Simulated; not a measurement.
# What PBE and HSE06 cost for HfSi11N16

The system is a supercell of composition HfSi11N16 with a charge of −1 per cell. A run at the HSE06 level (28 atoms, 1×1×1 shifted k mesh) needed 30 s, on 8 threads of an Arm Neoverse V2, building on an earlier run. Every run below took under a minute.

Cell: 28 atoms, edges of 7.663, 7.663 and 5.852 Å, angles of 90°, 90° and 120°, 10.63 Å³ per atom. Single points with forces, run with an electronic-structure code. Settings: a 1×1×1 shifted k mesh; spin-polarised; total moment held. Each run used 8 threads of an Arm Neoverse V2.
- LDA (plane waves to 420 eV with PAW (an earlier set)): 3.3 s; gap 0.35 eV, largest force 0.312 eV/Å, net moment 1.00 μB
- PBE (plane waves to 550 eV with PAW (an earlier set)): 3.7 s; gap 0.61 eV, largest force 0.026 eV/Å, net moment 1.00 μB
- r²SCAN (plane waves to 500 eV with PAW (an earlier set)): 8.0 s; gap 0.91 eV, largest force 0.432 eV/Å, net moment 1.00 μB
- HSE06 (plane waves to 420 eV with PAW (an earlier set); started from an earlier run; also populations, field gradients and analysis of states): 30 s; gap 1.56 eV, largest force 0.354 eV/Å, net moment 1.00 μB

No ratio to PBE is drawn for r²SCAN or HSE06, since the runs differ in settings. The gap is 1.21 eV wider with HSE06 than with LDA.

The HSE06 run was launched with `dft run input.yaml --threads 8 --pin off --max-ram 19783MiB --backend cpu --events-out ev --progress --plain --runs-dir out`.

Each time is the wall time of a single run on a shared host, where other jobs can slow it. The program was a development build of December 2026, and later builds may differ in speed. With spin, its times can include a search for a lower state. Gaps lie between the cell's highest filled and lowest empty level on the k mesh. The 1×1×1 mesh is coarse, and a denser one would cost more. The results hold for the settings shown, and need not be converged.
